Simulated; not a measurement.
# The cost of calculations on CHAlClSi

CHAlClSi (SMILES C#[Si][Al][Cl]) has 5 atoms, and is taken here as neutral and with spin multiplicity 2. A run at the r²SCAN-D4/def2-SVP level (73 basis functions) needed 11 s, on 1 thread of an Arm Neoverse N1. Every run below took under a minute.

Neighbour distances: Al–Cl 2.06 Å, Al–Si 2.45 Å, Si–C 1.71 Å, C–H 1.08 Å. Single points, computed with an electronic-structure code. Settings: unrestricted. Hardware for each run: 1 thread of an Arm Neoverse N1.
- r²SCAN-D4 (def2-SVP, 73 functions; no search from other starts): 11 s; energy −1030.28524 hartree
- HF (STO-3G, 33 functions): 2.6 s; energy −1017.07698 hartree

No ratio is drawn from the two times, since the runs differ in settings. ⟨S²⟩ of the unrestricted determinant reaches 2.26, against 0.75 for a pure spin state.

The r²SCAN-D4/def2-SVP run was launched with `dft run input.yaml --threads 1 --pin off --max-ram 2610MiB --events-out events.jsonl --progress --plain --runs-dir runs`.

Each time is the wall time of a single run on a shared host, where other jobs can slow it. The times of the program are those of a development build of December 2026. Unless noted, its times include a search for a lower state from other starts. Results belong to these settings; their convergence is not shown here.
